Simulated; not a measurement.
# Timings for GeSi2H2S: HF and r²SCAN

GeSi2H2S (SMILES [SiH]1=[S]2[SiH]=[Ge]12) has 6 atoms, and is taken here as neutral and with spin multiplicity 1. A run at the r²SCAN-D4/def2-SVP level (96 basis functions) took 6.9 s, on 1 thread of an Intel Xeon at 2.5 GHz (Skylake/Cascade Lake). Every run below took under ten seconds.

Neighbour distances: Ge–S 2.51 Å, Ge–Si 2.35 Å, Si–S 2.24 to 2.25 Å, Si–H 1.47 Å. Single points, run with an electronic-structure code. Hardware for each run: 1 thread of an Intel Xeon at 2.5 GHz (Skylake/Cascade Lake).

| Method | Basis | Energy (hartree) | Wall time | Notes |
| --- | --- | --- | --- | --- |
| r²SCAN-D4 | def2-SVP (96 functions) | −3054.70647 | 6.9 s | no search from other starts |
| HF | STO-3G (47 functions) | −3017.19546 | 2.2 s |  |

No cost ratio is given, since the runs differ in settings. A busy host probably lengthened the run of HF/STO-3G.

The r²SCAN-D4/def2-SVP run was launched with `dft run input.yaml --threads 1 --pin off --max-ram 2610MiB --events-out events.jsonl --progress --plain --runs-dir runs`.

Each time is the wall time of a single run on a shared host, where other jobs can slow it. The program was a development build of December 2026, and later builds may differ in speed. Unless noted, its times include a search for a lower state from other starts. Results belong to these settings; their convergence is not shown here.
